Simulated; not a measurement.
# C2H4Sn at 3 levels of theory: results, times and hardware

C2H4Sn (SMILES [CH]1=[CH][SnH2]1) has 7 atoms, and is taken here as neutral and with spin multiplicity 1. A geometry optimisation at the MP2/def2-SVPD level (104 basis functions) took 46 s, on 1 thread of an Arm Neoverse V2.

Neighbour distances at the start: Sn–C 2.14 Å, C–C 1.34 Å, Sn–H 1.71 Å, C–H 1.10 Å. Geometry optimisations, computed with an electronic-structure code. Settings: def2-SVPD (104 functions); core potential.

| Method | Energy (hartree) | Correlation energy (hartree) | Dipole (D) | Wall time | Hardware |
| --- | --- | --- | --- | --- | --- |
| PBE-D4 | −292.62776 | – | 0.21 | 25 s | 1 thread, Intel Xeon at 2.5 GHz (Skylake/Cascade Lake) |
| PBE0-D4 | −292.64344 | – | 0.28 | 73 s | 1 thread, Intel Xeon at 2.5 GHz (Skylake/Cascade Lake) |
| MP2 | −291.62203 | −0.40254 | – | 46 s | 1 thread, Arm Neoverse V2 |

No ratio to PBE-D4 is drawn for PBE0-D4 or MP2, because of different hardware or possibly different numbers of steps.

The MP2 run was launched with `dft run input.yaml --threads 1 --pin off --max-ram 2560MiB --backend cpu --events-out ev --progress --plain --runs-dir out`.

Times are wall-clock times, each measured once on a host shared with other jobs, which makes it rough. The program was a development build of December 2026, and later builds may differ in speed. Unless noted, its times include a search for a lower state from other starts. Results belong to these settings; their convergence is not shown here.
